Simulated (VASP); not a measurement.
# How long does HSE06 take for Li16Br3Cl13?

The system is a periodic cell of composition Li16Br3Cl13. A run at the HSE06 level (64 atoms, 1×1×1 k mesh) took 2.5 min in VASP, on one NVIDIA H100 GPU and 1 MPI rank on an Intel Xeon Platinum 8481C (Sapphire Rapids).

Cell: 64 atoms, space group P1, edges of 10.267 Å, angles of 90°, 16.91 Å³ per atom. Single points with forces and stress, run with VASP 6.6.1. Settings: plane waves to 520 eV with PAW (Br, Cl, Li_sv); no spin polarisation.

| Method | k mesh | Gap (eV) | Largest force (eV/Å) | Wall time | Hardware | Notes |
| --- | --- | --- | --- | --- | --- | --- |
| PBEsol | 1×1×1 shifted | 6.26 | 0.013 | 24 min | 1 MPI rank, AMD EPYC 7R13 (Zen 3) | symmetry off |
| HSE06 | 1×1×1 | 7.27 | 0.049 | 2.5 min | 1 × NVIDIA H100 + 1 MPI rank, Intel Xeon Platinum 8481C (Sapphire Rapids) | PRECFOCK = Fast; also fields on a grid |

No ratio is drawn from the two times, since the runs differ in hardware and settings. The time of HSE06 includes a first step with PBE, which took 40 s.

Each step of the HSE06 run was launched with `mpirun -np 1 vasp_gam > vasp.out`.

Times are wall-clock times, each measured once on a host shared with other jobs, which makes it rough. Other jobs may have used the GPU too. Gaps are read on the k mesh, which can miss the band edges. Results belong to these settings; their convergence is not shown here.
